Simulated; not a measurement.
# Timings for Al2GeH2O6: PBE and r²SCAN

The system is a periodic cell of composition Al2GeH2O6. A run at the r²SCAN level (22 atoms, 5×5×3 k mesh) finished in 32 s, on 1 thread of an Intel Xeon 6975P-C (Granite Rapids).

Cell: 22 atoms, space group C2/c, edges of 5.016, 5.016 and 9.062 Å, angles of 96.9°, 96.9° and 114.7°, 9.17 Å³ per atom. Single points with forces, stress, populations and field gradients, run with an electronic-structure code. Settings: a 5×5×3 k mesh; no spin polarisation. Each one ran with 1 thread of an Intel Xeon 6975P-C (Granite Rapids).
- PBE (plane waves to 420 eV with PAW; also fields on a grid): 21 s; gap 3.90 eV, pressure 0.5 GPa, largest force 0.064 eV/Å
- r²SCAN (plane waves to 500 eV with PAW): 32 s; gap 4.63 eV, pressure −6.2 GPa, largest force 0.426 eV/Å

No ratio is drawn from the two times, since the runs differ in settings.

The r²SCAN run was launched with `dft run input.yaml --threads 1 --pin off --max-ram 2560MiB --backend cpu --events-out ev --progress --plain --runs-dir out`.

Times are wall-clock times, each measured once on a host shared with other jobs, which makes it rough. The times of the program are those of a development build of December 2026. Gaps are read on the k mesh, which can miss the band edges. The results hold for the settings shown, and need not be converged.
